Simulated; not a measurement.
How long does r²SCAN take for CH4KNS?

CH4KNS has 8 atoms, and is taken here as neutral and with spin multiplicity 1. A run at the r²SCAN-D4/def2-SVP level (90 basis functions) needed 2.0 s, on 2 threads of an Arm Neoverse V1. Every run below took under ten seconds.

Neighbour distances include: K–S 3.18 Å, C–S 1.63 Å, C–N 1.34 Å, K–H 1.82 Å. Single points, run with an electronic-structure code. Hardware for each run: 2 threads of an Arm Neoverse V1.

Method     Basis                    Energy (hartree)  Wall time  Notes
r²SCAN-D4  def2-SVP (90 functions)  −1092.92245       2.0 s      no search from other starts
HF         STO-3G (36 functions)    −1079.58306       0.16 s

No cost ratio is given, since the runs differ in settings.

The r²SCAN-D4/def2-SVP run was launched with:
    dft run input.yaml --threads 2 --pin off --max-ram 4350MiB --events-out events.jsonl --progress --plain --runs-dir runs

Each time is the wall time of a single run on a shared host, where other jobs can slow it. The program was a development build of December 2026, and later builds may differ in speed. Unless noted, its times include a search for a lower state from other starts. The results hold for the settings shown, and need not be converged.
